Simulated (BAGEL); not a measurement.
# What HF and B3LYP cost for C2H3ClFSi

C2H3ClFSi (SMILES C=C[Si-](F)Cl) has 8 atoms, and is taken here with a charge of −1 and with spin multiplicity 1. A run at the B3LYP/def2-SVP level (93 basis functions) finished in 11 s in BAGEL, on 1 thread of an Arm Neoverse V2. Every run below took under a minute.

Neighbour distances include: Si–Cl 2.26 Å, Si–F 1.69 Å, Si–C 1.89 Å, C–C 1.33 Å. Single points, run with BAGEL 1.2.2. Settings: def2-SVP (93 functions); density fitting with qzvpp-jkfit. Each one ran with 1 thread of an Arm Neoverse V2.
- HF: 2.3 s; energy −925.06049 hartree, HOMO–LUMO gap 10.78 eV
- B3LYP: 11 s; energy −927.31259 hartree, HOMO–LUMO gap 4.34 eV
- PBE0: 11 s; energy −926.81610 hartree, HOMO–LUMO gap 4.69 eV

No ratio to HF is drawn for B3LYP or PBE0, because of a very short run.

The B3LYP run was launched with `BAGEL_NUM_THREADS=1 BAGEL calc.json > calc.out`.

Times are wall-clock times, each measured once on a host shared with other jobs, which makes it rough. Results belong to these settings; their convergence is not shown here.
